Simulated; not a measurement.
# What PBE and PBE0 cost for AgN2H6

AgN2H6 has 9 atoms, and is taken here with a charge of +1 and with spin multiplicity 3, which need not be its ground state. A run at the PBE0-D4/def2-TZVP level (138 basis functions) took 1.6 s, on 4 threads of an Arm Neoverse V2.

Neighbour distances: Ag–N 2.12 Å, N–H 1.02 Å. Single points, run with an electronic-structure code. Settings: def2-TZVP (138 functions); unrestricted; no search from other starts; core potential. Hardware for each run: 4 threads of an Arm Neoverse V2.
- PBE-D4 (started from an earlier run): 1.4 s; energy −259.68905 hartree
- r²SCAN-D4 (started from an earlier run): 2.9 s; energy −259.79578 hartree
- PBE0-D4: 1.6 s; energy −259.67167 hartree

No ratio to PBE-D4 is drawn for r²SCAN-D4 or PBE0-D4, because of different settings or a start from an earlier run.

The PBE0-D4 run was launched with `dft run in.yaml --threads 4 --pin off --events-out ev --progress --plain --max-ram 3916MiB`.

Times are wall-clock times, each measured once on a host shared with other jobs, which makes it rough. The program was a development build of December 2026, and later builds may differ in speed. The results hold for the settings shown, and need not be converged.
